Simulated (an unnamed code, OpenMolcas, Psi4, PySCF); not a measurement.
# How long does CCSD(T) take for GaNH2F2?

GaNH2F2 (SMILES [NH2][Ga]([F])[F]) has 6 atoms, and is taken here as neutral and with spin multiplicity 1. A run at the CCSD(T)/cc-pVDZ level (79 basis functions) needed 17 s in the unnamed code, on 1 thread of an Arm Neoverse V2.

Neighbour distances: Ga–F 1.74 Å, Ga–N 1.79 Å, N–H 1.01 Å. Single points, computed with the unnamed code. Settings: cc-pVDZ (79 functions). Each run used 1 thread of an Arm Neoverse V2.

| Method | Energy (hartree) | Correlation energy (hartree) | HOMO–LUMO gap (eV) | Wall time | Notes |
| --- | --- | --- | --- | --- | --- |
| PBE | −2180.01888 | – | 4.64 | 5.7 s |  |
| SVWN5 | −2175.82931 | – | 4.57 | 3.9 s |  |
| r²SCAN | −2180.44850 | – | 5.34 | 13 s |  |
| HF | −2177.82536 | – | 14.24 | 2.3 s |  |
| B3LYP | −2180.61629 | – | 6.49 | 6.9 s |  |
| HSE06 | −2180.05373 | – | 6.35 | 6.9 s |  |
| ωB97M-V | −2180.39952 | – | 11.49 | 55 s |  |
| B2PLYP | −2179.96941 | – | – | 10 s | 12 frozen orbitals |
| MP2 | −2178.45642 | −0.63107 | – | 2.9 s | 12 frozen orbitals |
| RPA@PBE | −2178.71880 | −0.95012 | – | 9.3 s | 12 frozen orbitals |
| CCSD(T) | −2178.48251 | −0.65715 | – | 17 s | 12 frozen orbitals |

On like hardware and at like settings, r²SCAN took about 2.3 times as long as PBE, ωB97M-V about 9.7 times and MP2 about 0.50 times. A ratio under one can come from fewer iterations or a quieter host. No ratio to PBE is drawn for the other higher levels, because of different settings or possibly different loads on the hosts. MP2 gives 96 % of the correlation energy of CCSD(T).

The geometry is the same as above. Single points, computed with Psi4 1.11. Settings: cc-pVDZ (79 functions).

| Method | Energy (hartree) | Correlation energy (hartree) | HOMO–LUMO gap (eV) | Dipole (D) | Hardware | Notes |
| --- | --- | --- | --- | --- | --- | --- |
| PBE | −2180.01888 | – | 4.64 | 3.30 | 1 thread, AMD EPYC 7R43 (Zen 3) | also forces |
| r²SCAN | −2180.44846 | – | 5.34 | 3.39 | 1 thread, AMD EPYC 7R43 (Zen 3) |  |
| HF | −2177.82536 | – | 14.24 | 3.55 | 1 thread, Intel Xeon Platinum 8488C (Sapphire Rapids) | also forces |
| ωB97M-V | −2180.39951 | – | 11.49 | 3.34 | 1 thread, AMD EPYC 7R43 (Zen 3) |  |
| DSD-PBEP86 | −2179.27810 | – | – | – | 1 thread, Intel Xeon Platinum 8488C (Sapphire Rapids) | 12 frozen orbitals; density fitting for correlation |
| MP2 | −2178.45642 | −0.63107 | – | – | 1 thread, Intel Xeon Platinum 8488C (Sapphire Rapids) | 12 frozen orbitals |
| MP3 | −2178.45680 | −0.63145 | – | – | 1 thread, Intel Xeon Platinum 8488C (Sapphire Rapids) | 12 frozen orbitals |
| CCSD(T) | −2178.48251 | −0.65715 | – | – | 1 thread, Intel Xeon Platinum 8488C (Sapphire Rapids) | 12 frozen orbitals |

MP2 gives 96 % of the correlation energy of CCSD(T).

The geometry is the same as above. Single points, run with PySCF 2.14.0. Settings: cc-pVDZ (79 functions). Each one ran with 1 thread of an Arm Neoverse V1.

| Method | Energy (hartree) | Correlation energy (hartree) | HOMO–LUMO gap (eV) | Dipole (D) | Notes |
| --- | --- | --- | --- | --- | --- |
| PBE | −2180.01888 | – | 4.64 | 3.30 |  |
| r²SCAN | −2180.44850 | – | 5.34 | 3.39 |  |
| B3LYP | −2180.61629 | – | 6.49 | 3.38 |  |
| B2PLYP | −2179.96941 | – | – | – | 12 frozen orbitals |
| CCSD(T) | −2178.48251 | −0.65715 | – | – | 12 frozen orbitals |

The geometry is the same as above. Single points, computed with OpenMolcas 26.06. Settings: cc-pVDZ (79 functions). Each run used 1 thread of an Arm Neoverse N1.

| Method | Energy (hartree) | Correlation energy (hartree) | HOMO–LUMO gap (eV) | Dipole (D) | Notes |
| --- | --- | --- | --- | --- | --- |
| PBE | −2180.01888 | – | 4.64 | 3.30 | also forces |
| r²SCAN | −2180.44841 | – | 5.34 | 3.39 | also forces |
| HF | −2177.82536 | – | 14.24 | 3.55 | also forces |
| B3LYP | −2180.61629 | – | 6.49 | 3.38 | also forces |
| B2PLYP | −2179.96941 | – | – | – | 12 frozen orbitals |
| MP2 | −2178.45642 | −0.63107 | – | – | 12 frozen orbitals |
| CCSD(T) | −2178.48251 | −0.65715 | – | – | 12 frozen orbitals |

MP2 gives 96 % of the correlation energy of CCSD(T).

The CCSD(T) (unnamed code) run was launched with `dft run job.yaml --threads 1 --pin off --max-ram 3480MiB --events-out events.jsonl --progress --plain --runs-dir runs`.

Times are wall-clock times, each measured once on a host shared with other jobs, which makes it rough. The times of the unnamed code are those of a development build of December 2026. Unless noted, its times include a search for a lower state from other starts. The results hold for the settings shown, and need not be converged.
